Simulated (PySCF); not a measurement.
# C2H6Nd at 2 levels of theory: results, times and hardware

C2H6Nd has 9 atoms, and is taken here as neutral and with spin multiplicity 1. A run at the CAM-B3LYP level (89 basis functions) finished in 5.5 s in PySCF, on 2 threads of an Arm Neoverse V2, building on an earlier run.

Neighbour distances: Nd–C 2.58 Å, C–H 1.11 Å. Single points with forces, run with PySCF 2.14.0. Settings: Nd lcecp-0-SVP with ECP50, C def2-SVP, H def2-SVP (89 functions); density fitting; 4 f electrons in the core, outside the multiplicity; started from an earlier run. Each run used 2 threads of an Arm Neoverse V2.
- revPBE: 4.5 s; energy −107.49596 hartree, HOMO–LUMO gap 1.90 eV, dipole 5.65 D
- CAM-B3LYP: 5.5 s; energy −107.39163 hartree, HOMO–LUMO gap 5.26 eV, dipole 6.67 D

No cost ratio is given, because of a start from an earlier run.

The CAM-B3LYP run was launched with `OMP_NUM_THREADS=2 python run.py`.

Each time is the wall time of a single run on a shared host, where other jobs can slow it. The results hold for the settings shown, and need not be converged.
